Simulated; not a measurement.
# What HF and B3LYP cost for HfNH5SOF2

HfNH5SOF2 has 11 atoms, and is taken here as neutral and with spin multiplicity 1. A geometry optimisation at the B3LYP-D4/def2-SVP level (131 basis functions) needed 99 s, on 4 threads of an Arm Neoverse V2.

Neighbour distances at the start include: Hf–F 1.93 to 1.97 Å, Hf–O 1.92 Å, Hf–N 2.03 Å, S–H 1.36 to 1.38 Å. No bond of normal length joins HfNH3OF2 and H2S, which come within 2.12 Å. Geometry optimisation, computed with an electronic-structure code. Settings: def2-SVP (131 functions); core potential. B3LYP-D4 took 99 s on 4 threads of an Arm Neoverse V2. Result: energy −778.83562 hartree, dipole 1.01 D.

Neighbour distances at the start include: Hf–F 1.92 to 1.93 Å, Hf–O 1.92 Å, Hf–N 2.16 Å, S–H 1.34 to 1.37 Å. No bond of normal length joins HfNH3OF2 and H2S, which come within 2.27 Å. Geometry optimisation, run with an electronic-structure code. Settings: def2-SVP (131 functions); core potential. HF took 2.4 min on 2 threads of an Arm Neoverse V1. Result: energy −776.00829 hartree, dipole 1.04 D.

The B3LYP-D4 run was launched with `dft run input.yaml --threads 4 --pin off --max-ram 5120MiB --backend cpu --events-out ev --progress --plain --runs-dir out`.

Each time is the wall time of a single run on a shared host, where other jobs can slow it. The program was a development build of December 2026, and later builds may differ in speed. Unless noted, its times include a search for a lower state from other starts. Results belong to these settings; their convergence is not shown here.
